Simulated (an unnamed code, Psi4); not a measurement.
# How long does CCSD(T) take for AlH3Se?

AlH3Se has 5 atoms, and is taken here as neutral and with spin multiplicity 1. A run at the CCSD(T)/def2-TZVPP level (132 basis functions) took 3.3 s in the unnamed code, on 4 threads of an Intel Xeon at 2.6 GHz.

Neighbour distances: Al–Se 2.31 Å, Se–H 1.47 Å, Al–H 1.58 Å. The geometry need not be a minimum. Single points, computed with the unnamed code. Each run used 4 threads of an Intel Xeon at 2.6 GHz.

| Method | Basis | Energy (hartree) | Correlation energy (hartree) | HOMO–LUMO gap (eV) | Wall time | Notes |
| --- | --- | --- | --- | --- | --- | --- |
| LDA | def2-TZVPP (132 functions) | −2641.30922 | – | – | 0.35 s |  |
| PBE-D4 | def2-TZVPP (132 functions) | −2645.31437 | – | – | 0.50 s |  |
| B97M-V | def2-TZVPP (132 functions) | −2645.32719 | – | – | 1.6 s |  |
| r²SCAN-D4 | def2-TZVPP (132 functions) | −2645.77820 | – | – | 1.0 s |  |
| B3LYP-D4 | def2-TZVPP (132 functions) | −2645.88738 | – | – | 0.70 s |  |
| PBE0-D4 | def2-TZVPP (132 functions) | −2645.41819 | – | 5.95 | 0.65 s |  |
| ωB97M-V | def2-TZVPP (132 functions) | −2645.65591 | – | – | 2.1 s |  |
| PBE-QIDH | def2-TZVPP (132 functions) | −2645.01118 | – | – | 1.2 s | 14 frozen orbitals |
| MP2 | def2-QZVPP (249 functions) | −2644.27194 | −0.66866 | – | 3.0 s | 14 frozen orbitals |
| RPA@PBE | def2-TZVPP (132 functions) | −2644.12202 | −0.60645 | – | 1.0 s | 14 frozen orbitals |
| CCSD(T) | def2-TZVPP (132 functions) | −2643.94496 | −0.39619 | – | 3.3 s | 14 frozen orbitals |

At the same numerical settings on the same kind of machine, PBE-QIDH/def2-TZVPP took about 0.75 times as long as B97M-V/def2-TZVPP, RPA@PBE/def2-TZVPP about 0.62 times and CCSD(T)/def2-TZVPP about 2.0 times. A ratio under one can come from fewer iterations or a quieter host. No ratio to B97M-V/def2-TZVPP is drawn for B3LYP-D4/def2-TZVPP, PBE0-D4/def2-TZVPP or MP2/def2-QZVPP, because of different settings or a very short run.

Neighbour distances: Al–Se 2.31 Å, Se–H 1.47 Å, Al–H 1.58 Å. Single points, computed with Psi4 1.11.

| Method | Basis | Energy (hartree) | Correlation energy (hartree) | HOMO–LUMO gap (eV) | Dipole (D) | Notes |
| --- | --- | --- | --- | --- | --- | --- |
| MVS | 6-31G* (60 functions) | −2645.52598 | – | 5.16 | 1.22 | Cartesian functions |
| r²SCAN50 | def2-TZVPP (132 functions) | −2645.75761 | – | 7.89 | 0.91 |  |
| B2PLYP | aug-cc-pVDZ (90 functions) | −2645.23750 | – | – | – | 14 frozen orbitals; density fitting for correlation |
| MP2 | pcseg-1 (60 functions) | −2643.39290 | −0.18634 | – | – | 14 frozen orbitals; fitted SCF |
| MP3 | aug-cc-pVDZ (90 functions) | −2643.75420 | −0.24334 | – | – | 14 frozen orbitals |

No ratio to MVS/6-31G* is drawn for the higher levels, since the runs differ in hardware or settings.

The geometry is the same as just above. Single point, computed with the unnamed code. Settings: pcseg-1 (60 functions). FIC-NEVPT4(SD)(2,5) took 5.7 s on 1 thread of an Arm Neoverse V1. Result: energy −2643.43508 hartree.

The CCSD(T)/def2-TZVPP run was launched with `dft run in.yaml --threads 4 --pin off --events-out ev --progress --plain --max-ram 9574MiB`.

Times are wall-clock times, each measured once on a host shared with other jobs, which makes it rough. The unnamed code was a development build of December 2026, and later builds may differ in speed. Unless noted, its times include a search for a lower state from other starts. The results hold for the settings shown, and need not be converged.
